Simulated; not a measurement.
# CFSi: results and run times by method

CFSi (SMILES FC#[Si-]) has 3 atoms, and is taken here with a charge of −1 and with spin multiplicity 3, which need not be its ground state. A run at the PBE0/def2-TZVPD level (120 basis functions) finished in 60 s, on 1 thread of an Intel Xeon at 2.5 GHz (Skylake/Cascade Lake). Every run below took under five minutes.

Neighbour distances: Si–C 1.65 Å, C–F 1.36 Å. Single point, computed with an electronic-structure code. Settings: def2-TZVPD (120 functions); unrestricted. PBE0 took 60 s on 1 thread of an Intel Xeon at 2.5 GHz (Skylake/Cascade Lake). Result: energy −427.07013 hartree.

Another geometry was used too. Neighbour distances: Si–C 1.70 Å, C–F 1.48 Å. Single point, computed with an electronic-structure code. Settings: def2-SVPD (67 functions); unrestricted; no search from other starts. r²SCAN-D4 took 7.6 s on 1 thread of an Intel Xeon at 2.5 GHz (Skylake/Cascade Lake). Result: energy −427.01268 hartree.

A busy host probably lengthened the run of r²SCAN-D4.

The PBE0/def2-TZVPD run was launched with `dft run input.yaml --threads 1 --pin off --max-ram 2610MiB --events-out events.jsonl --progress --plain --runs-dir runs`.

Each time is the wall time of a single run on a host shared with other jobs, which makes it rough. The times of the program are those of a development build of December 2026. Unless noted, its times include a search for a lower state from other starts. The results hold for the settings shown, and need not be converged.
